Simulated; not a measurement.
# CH5GeNOS at 8 levels of theory: results, times and hardware

CH5GeNOS (SMILES O[C]1(S)[NH][GeH2]1) has 10 atoms, and is taken here as neutral and with spin multiplicity 1. A run at the CCSD(T)/def2-TZVPP level (253 basis functions) finished in 4.2 min, on 4 threads of an Arm Neoverse V1.

Neighbour distances include: Ge–N 1.89 Å, Ge–C 1.94 Å, C–S 1.80 Å, C–O 1.38 Å. Single points, run with an electronic-structure code. Hardware for each run: 4 threads of an Arm Neoverse V1.

| Method | Basis | Energy (hartree) | Correlation energy (hartree) | HOMO–LUMO gap (eV) | Dipole (D) | Wall time | Notes |
| --- | --- | --- | --- | --- | --- | --- | --- |
| PBE-D4 | def2-TZVPP (253 functions) | −2645.64529 | – | 3.73 | 1.31 | 2.8 s | also forces |
| r²SCAN-D4 | def2-TZVPP (253 functions) | −2646.18995 | – | 4.11 | 1.37 | 6.0 s | also forces |
| PBE0-D4 | def2-TZVPP (253 functions) | −2645.73015 | – | 5.65 | – | 4.0 s |  |
| ωB97M-V | def2-TZVPP (253 functions) | −2646.11279 | – | 9.58 | 1.45 | 14 s | also forces |
| ωB97X-V | def2-TZVPP (253 functions) | −2646.00557 | – | 9.86 | – | 9.5 s |  |
| B2PLYP | def2-TZVPP (253 functions) | −2645.68742 | – | – | – | 7.0 s | 17 frozen orbitals |
| MP2 | def2-QZVPP (480 functions) | −2644.43590 | −1.37893 | – | – | 28 s | 17 frozen orbitals |
| CCSD(T) | def2-TZVPP (253 functions) | −2644.12361 | −1.12798 | – | – | 4.2 min | 17 frozen orbitals |

On like hardware and at like settings, r²SCAN-D4/def2-TZVPP took about 2.1 times as long as PBE-D4/def2-TZVPP, and ωB97M-V/def2-TZVPP about 5.0 times. No ratio to PBE-D4/def2-TZVPP is drawn for the other higher levels, since the runs differ in settings.

The CCSD(T)/def2-TZVPP run was launched with `dft run in.yaml --threads 4 --pin off --events-out ev --progress --plain --max-ram 10444MiB`.

Each time is the wall time of a single run on a shared host, where other jobs can slow it. The program was a development build of December 2026, and later builds may differ in speed. Unless noted, its times include a search for a lower state from other starts. Results belong to these settings; their convergence is not shown here.
